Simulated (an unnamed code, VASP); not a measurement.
# La: results and run times by method

The system is a crystal of composition La. A run at the HSE06 level (4 atoms, 3×3×3 k mesh) needed 39 min in VASP, with 1 MPI rank on an Intel Xeon Platinum 8375C (Ice Lake).

Cell: 1 atom, space group Fm-3m, edges of 3.745 Å, angles of 60°, 37.14 Å³ per atom. Single points with field gradients, computed with VASP 6.6.1. Settings: plane waves to 520 eV with PAW (La); a 12×12×12 k mesh; no spin polarisation. Hardware for each run: 1 MPI rank on an Intel Xeon Platinum 8259CL (Cascade Lake).

| Method | Gap (eV) | Pressure (GPa) | Wall time |
| --- | --- | --- | --- |
| LDA | none | −3.7 | 30 s |
| PBEsol | none | −2.3 | 39 s |
| r²SCAN | none | −0.2 | 3.0 min |

At the same numerical settings on the same kind of machine, r²SCAN took about 5.9 times as long as LDA. The time of r²SCAN includes a first step with PBE, which took 29 s.

Starting cell: 1 atom, space group Fm-3m, edges of 3.716 Å, angles of 60°, 36.29 Å³ per atom. Relaxation of cell and atoms, computed with the unnamed code. Further output: DOS, Bader charges, populations and fields on a grid. Settings: plane waves to 500 eV with PAW; an 11×11×11 k mesh; no spin polarisation; started from an earlier run. r²SCAN result: relaxed volume 37.09 Å³/atom, no gap.

Another cell: 4 atoms, space group Fm-3m, edges of 5.310 Å, angles of 90°, 37.43 Å³ per atom. Single point with fields on a grid, computed with VASP 6.6.1. Settings: plane waves to 400 eV with PAW (La); a 3×3×3 k mesh; no spin polarisation. HSE06 took 39 min with 1 MPI rank on an Intel Xeon Platinum 8375C (Ice Lake). Result: no gap, pressure 0.8 GPa.

The time of HSE06 includes a first step with PBE, which took 24 s. A busy host probably lengthened the run of HSE06.

Each step of the HSE06 run was launched with `mpirun -np 1 vasp_std > vasp.out`.

Each time is the wall time of a single run on a shared host, where other jobs can slow it. The unnamed code was a development build of December 2026. Results belong to these settings; their convergence is not shown here.
